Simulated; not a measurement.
# C2H6FNSi: results and run times by method

C2H6FNSi has 11 atoms, and is taken here with a charge of +1 and with spin multiplicity 2. A run at the B2GP-PLYP/6-31G* level (86 basis functions) needed 8.5 s, on 4 threads of an Arm Neoverse V1. Every run below took under a minute.

Neighbour distances include: Si–C 1.92 Å, C–F 1.40 Å, C–N 1.26 to 1.40 Å, Si–H 1.48 Å. Single point, computed with an electronic-structure code. Settings: def2-TZVP (197 functions); unrestricted. r²SCAN0-D4 took 43 s on 4 threads of an Arm Neoverse V1. Result: energy −523.41442 hartree.

Another geometry was used too. Neighbour distances include: Si–C 2.01 Å, C–F 1.35 Å, C–N 1.30 to 1.38 Å, Si–H 1.44 to 1.49 Å. The geometry need not be a minimum. Single point with forces, run with an electronic-structure code. Settings: 6-31G* (86 functions); unrestricted. B2GP-PLYP (9 frozen orbitals) took 8.5 s on 4 threads of an Arm Neoverse V1. Result: energy −523.01261 hartree.

The B2GP-PLYP/6-31G* run was launched with `dft run in.yaml --threads 4 --pin off --events-out ev --progress --plain --max-ram 10444MiB`.

Each time is the wall time of a single run on a shared host, where other jobs can slow it. The times of the program are those of a development build of December 2026. Unless noted, its times include a search for a lower state from other starts. Results belong to these settings; their convergence is not shown here.
